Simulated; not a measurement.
# CI4: results and run times by method

CI4 has 5 atoms, and is taken here with a charge of −1 and with spin multiplicity 2. A run at the CCSDT/STO-3G level (113 basis functions) finished in 53 s, on 1 thread of an Arm Neoverse V1. Every run below took under a minute.

Neighbour distances: C–I 2.15 Å. Single points, computed with an electronic-structure code. Settings: STO-3G (113 functions); unrestricted. Each one ran with 1 thread of an Arm Neoverse V1.

| Method | Energy (hartree) | Correlation energy (hartree) | Wall time | Notes |
| --- | --- | --- | --- | --- |
| MP2 | −27440.10379 | −0.08638 | 24 s | 73 frozen orbitals |
| CCSD | −27440.11462 | −0.09721 | 26 s | 73 frozen orbitals |
| CCSD(T) | −27440.11701 | −0.09960 | 26 s | 73 frozen orbitals |
| CCSDT | −27440.11759 | −0.10015 | 53 s | 73 frozen orbitals |

No ratio to MP2 is drawn for CCSD, CCSD(T) or CCSDT, because of searches for a lower state. MP2 gives 87 % of the correlation energy of CCSD(T).

Another geometry was used too. Neighbour distances: C–I 2.19 Å. Single point, computed with an electronic-structure code. Settings: def2-SVPD (160 functions); unrestricted; no search from other starts; core potential. PBE0 took 12 s on 2 threads of an Intel Xeon at 2.5 GHz (Skylake/Cascade Lake). Result: energy −1228.93056 hartree.

The CCSDT/STO-3G run was launched with `dft run job.yaml --threads 1 --pin off --max-ram 3480MiB --events-out events.jsonl --progress --plain --runs-dir runs`.

Each time is the wall time of a single run on a host shared with other jobs, which makes it rough. The times of the program are those of a development build of December 2026. Unless noted, its times include a search for a lower state from other starts. Results belong to these settings; their convergence is not shown here.
